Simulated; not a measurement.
# Timings for Cu4P4H12Cl4: PBE and r²SCAN

Cu4P4H12Cl4 has 24 atoms, and is taken here as neutral and with spin multiplicity 3, which need not be its ground state. A run at the r²SCAN-D4/def2-SVP level (328 basis functions) took 2.4 min, on 4 threads of an Arm Neoverse V1, building on an earlier run. Every run below took under five minutes.

Neighbour distances: Cu–Cu 2.63 Å, Cu–Cl 2.43 to 2.45 Å, Cu–P 2.23 Å, P–H 1.44 Å. Single points, run with an electronic-structure code. Settings: def2-SVP (328 functions); unrestricted; no search from other starts. Hardware for each run: 4 threads of an Arm Neoverse V1.

| Method | Energy (hartree) | Wall time | Notes |
| --- | --- | --- | --- |
| PBE-D4 | −9771.49046 | 81 s |  |
| r²SCAN-D4 | −9773.63024 | 2.4 min | started from an earlier run |

No ratio is drawn from the two times, since the runs differ in settings.

The r²SCAN-D4 run was launched with `dft run in.yaml --threads 4 --pin off --events-out ev --progress --plain --max-ram 6963MiB`.

Times are wall-clock times, each measured once on a host shared with other jobs, which makes it rough. The program was a development build of December 2026, and later builds may differ in speed. The results hold for the settings shown, and need not be converged.
